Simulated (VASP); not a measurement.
# How long does r²SCAN take for Pu?

The system is a crystal of composition Pu. A run at the r²SCAN level (2 atoms, 8×8×4 k mesh) took 42 min in VASP, with 1 MPI rank on an Intel Xeon 6975P-C (Granite Rapids).

Cell: 2 atoms, space group P6_3/mmc, edges of 3.320, 3.320 and 5.300 Å, angles of 90°, 90° and 120°, 25.30 Å³ per atom. Single point with forces, stress and populations, run with VASP 6.6.1. Settings: plane waves to 510 eV with PAW (Pu); a 2×2×1 k mesh; spin-polarised. PBE+U (U = 4 eV on Pu) took 2.9 min with 1 MPI rank on an AMD EPYC 9R14 (Zen 4). Result: pressure −2.0 GPa, net moment 10.50 μB.

Another cell: 2 atoms, space group P6_3/mmc, edges of 3.573, 3.573 and 5.610 Å, angles of 90°, 90° and 60°, 31.01 Å³ per atom. Single point with forces and stress, run with VASP 6.6.1. Settings: plane waves to 800 eV with PAW (Pu); an 8×8×4 k mesh; no spin polarisation; symmetry off. r²SCAN took 42 min with 1 MPI rank on an Intel Xeon 6975P-C (Granite Rapids). Result: no gap, pressure −19.7 GPa.

The time of r²SCAN includes a first step with PBE, which took 3.9 min.

Each step of the r²SCAN run was launched with `mpirun -np 1 vasp_std > vasp.out`.

Each time is the wall time of a single run on a shared host, where other jobs can slow it. The 2×2×1 mesh is coarse, and a denser one would cost more. Some runs may not have reached the lowest state. The results hold for the settings shown, and need not be converged.
